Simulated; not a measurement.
# C3H8N2: results and run times by method

C3H8N2 (SMILES CC(N)C=N) has 13 atoms, and is taken here as neutral and with spin multiplicity 1. A run at the CCSD(T)/def2-TZVPP level (267 basis functions) needed 2.5 min, on 4 threads of an Arm Neoverse V2.

Neighbour distances: C–N 1.26 to 1.46 Å, C–C 1.50 to 1.52 Å, N–H 1.01 to 1.02 Å, C–H 1.09 to 1.10 Å. Single points, computed with an electronic-structure code. Each one ran with 4 threads of an Arm Neoverse V2.

| Method | Basis | Energy (hartree) | Correlation energy (hartree) | HOMO–LUMO gap (eV) | Dipole (D) | Wall time | Notes |
| --- | --- | --- | --- | --- | --- | --- | --- |
| LDA | def2-TZVPP (267 functions) | −226.69129 | – | 4.27 | – | 1.2 s |  |
| BLYP-D4 | def2-TZVPP (267 functions) | −228.62632 | – | 4.40 | – | 1.8 s |  |
| B97M-V | def2-TZVPP (267 functions) | −228.69051 | – | 5.17 | – | 7.5 s |  |
| r²SCAN-D4 | def2-TZVPP (267 functions) | −228.57121 | – | 4.94 | 1.12 | 3.9 s | also forces |
| HF | def2-mTZVP (119 functions) | −227.19589 | – | – | 1.21 | 2.1 s | also forces |
| HSE06-D4 | def2-TZVPP (267 functions) | −228.42651 | – | 6.20 | – | 2.6 s |  |
| PBE0-D4 | def2-TZVPP (267 functions) | −228.44007 | – | 7.00 | – | 2.1 s |  |
| r²SCAN0-D4 | def2-TZVPP (267 functions) | −228.54554 | – | 7.36 | – | 3.6 s |  |
| B2PLYP | def2-TZVPP (267 functions) | −228.50831 | – | – | – | 4.6 s | 5 frozen orbitals |
| MP2 | def2-QZVPP (525 functions) | −228.22730 | −0.98824 | – | – | 21 s | 5 frozen orbitals |
| RPA@PBE | def2-TZVPP (267 functions) | −228.68628 | −1.50684 | – | – | 4.8 s | 5 frozen orbitals |
| CCSD(T) | def2-TZVPP (267 functions) | −228.23544 | −1.00716 | – | – | 2.5 min | 5 frozen orbitals |

At the same numerical settings on the same kind of machine, B2PLYP/def2-TZVPP took about 3.9 times as long as LDA/def2-TZVPP, RPA@PBE/def2-TZVPP about 4.1 times and CCSD(T)/def2-TZVPP about 130 times. No ratio to LDA/def2-TZVPP is drawn for r²SCAN-D4/def2-TZVPP or MP2/def2-QZVPP, since the runs differ in settings.

The CCSD(T)/def2-TZVPP run was launched with `dft run in.yaml --threads 4 --pin off --events-out ev --progress --plain --max-ram 10444MiB`.

Times are wall-clock times, each measured once on a host shared with other jobs, which makes it rough. The program was a development build of December 2026, and later builds may differ in speed. Unless noted, its times include a search for a lower state from other starts. The results hold for the settings shown, and need not be converged.
